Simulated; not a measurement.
# What ωB97X-V and RPA@HF cost for C2H4FNSi

C2H4FNSi has 9 atoms, and is taken here with a charge of +1 and with spin multiplicity 2. A run at the RPA@HF/6-31G level (57 basis functions) took 1.0 s, on 2 threads of an Arm Neoverse V1. Every run below took under a minute.

Neighbour distances include: Si–N 1.79 Å, Si–C 1.83 to 2.17 Å, C–F 1.32 Å, C–N 1.39 Å. Single points, run with an electronic-structure code. Settings: unrestricted. Hardware for each run: 2 threads of an Arm Neoverse V1.

| Method | Basis | Energy (hartree) | Correlation energy (hartree) | Wall time | Notes |
| --- | --- | --- | --- | --- | --- |
| ωB97X-V | def2-SVP (94 functions) | −521.96504 | – | 15 s | also forces |
| RPA@HF | 6-31G (57 functions) | −520.86396 | −0.47430 | 1.0 s | no frozen orbitals |

No cost ratio is given, since the runs differ in settings.

The RPA@HF/6-31G run was launched with `dft run in.yaml --threads 2 --pin off --events-out ev --progress --plain --max-ram 4352MiB`.

Times are wall-clock times, each measured once on a host shared with other jobs, which makes it rough. The program was a development build of December 2026, and later builds may differ in speed. Unless noted, its times include a search for a lower state from other starts. Results belong to these settings; their convergence is not shown here.
